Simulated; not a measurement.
# What PBE and CCSD(T) cost for CH12F2Si9

CH12F2Si9 has 24 atoms, and is taken here as neutral and with spin multiplicity 1. A run at the CCSD(T)/def2-TZVP level (450 basis functions) finished in 50 s, on one NVIDIA H100 GPU and 4 threads of an AMD EPYC 7R13 (Zen 3). Every run below took under a minute.

Neighbour distances: Si–Si 2.33 to 2.40 Å, Si–C 1.93 Å, C–F 1.35 Å, Si–H 1.50 Å. Single points, computed with an electronic-structure code. Hardware for each run: one NVIDIA H100 GPU and 4 threads of an AMD EPYC 7R13 (Zen 3).

| Method | Basis | Energy (hartree) | Dipole (D) | Wall time | Notes |
| --- | --- | --- | --- | --- | --- |
| LDA | def2-TZVPP | −2838.58879 | 1.68 | 5.0 s | also forces |
| PBE-D4 | def2-TZVPP | −2849.11830 | 1.45 | 5.4 s | also forces |
| B97M-V | def2-TZVPP | −2849.92583 | 1.28 | 6.3 s | also forces |
| r²SCAN-D4 | def2-TZVPP | −2850.32515 | 1.58 | 7.6 s | also forces |
| B3LYP-D4 | def2-TZVPP | −2850.87341 | 1.77 | 6.1 s | also forces |
| PBE0-D4 | def2-TZVPP | −2849.36605 | 1.74 | 6.5 s | also forces |
| ωB97M-V | def2-TZVPP | −2850.36717 | 1.80 | 9.0 s | also forces |
| B2PLYP | def2-TZVPP | −2849.38480 | – | 9.5 s |  |
| MP2 | def2-TZVPP | −2846.00807 | – | 7.1 s |  |
| CCSD(T) | def2-TZVP (450 functions) | −2846.17687 | – | 50 s |  |

No ratio to PBE-D4/def2-TZVPP is drawn for the higher levels, because of different settings or a GPU on a shared host.

Each time is the wall time of a single run on a host shared with other jobs, which makes it rough. Other jobs may have used the GPU too. The times of the program are those of a development build of December 2026. Unless noted, its times include a search for a lower state from other starts. The results hold for the settings shown, and need not be converged.
